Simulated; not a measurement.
# What r²SCAN and PBE0 cost for C3HFNa

C3HFNa (SMILES Fc1[cH+][c]1[Na]) has 6 atoms, and is taken here with a charge of +1 and with spin multiplicity 3, which need not be its ground state. A run at the PBE0/def2-TZVPD level (195 basis functions) needed 7.2 s, on 2 threads of an Arm Neoverse V1. Every run below took under ten seconds.

Neighbour distances: Na–C 2.43 Å, C–F 1.28 Å, C–C 1.33 to 1.42 Å, C–H 1.09 Å. Single point, computed with an electronic-structure code. Settings: def2-TZVPD (195 functions); unrestricted. PBE0 took 7.2 s on 2 threads of an Arm Neoverse V1. Result: energy −376.33734 hartree.

Another geometry was used too. Neighbour distances: Na–C 2.38 Å, C–F 1.28 Å, C–C 1.35 to 1.41 Å, C–H 1.07 Å. Single point, run with an electronic-structure code. Settings: def2-SVP (76 functions); unrestricted; no search from other starts. r²SCAN-D4 took 3.3 s on 2 threads of an Arm Neoverse V1. Result: energy −376.23250 hartree.

The PBE0/def2-TZVPD run was launched with `dft run input.yaml --threads 2 --pin off --max-ram 4350MiB --events-out events.jsonl --progress --plain --runs-dir runs`.

Times are wall-clock times, each measured once on a shared host, where other jobs can slow it. The program was a development build of December 2026, and later builds may differ in speed. Unless noted, its times include a search for a lower state from other starts. The results hold for the settings shown, and need not be converged.
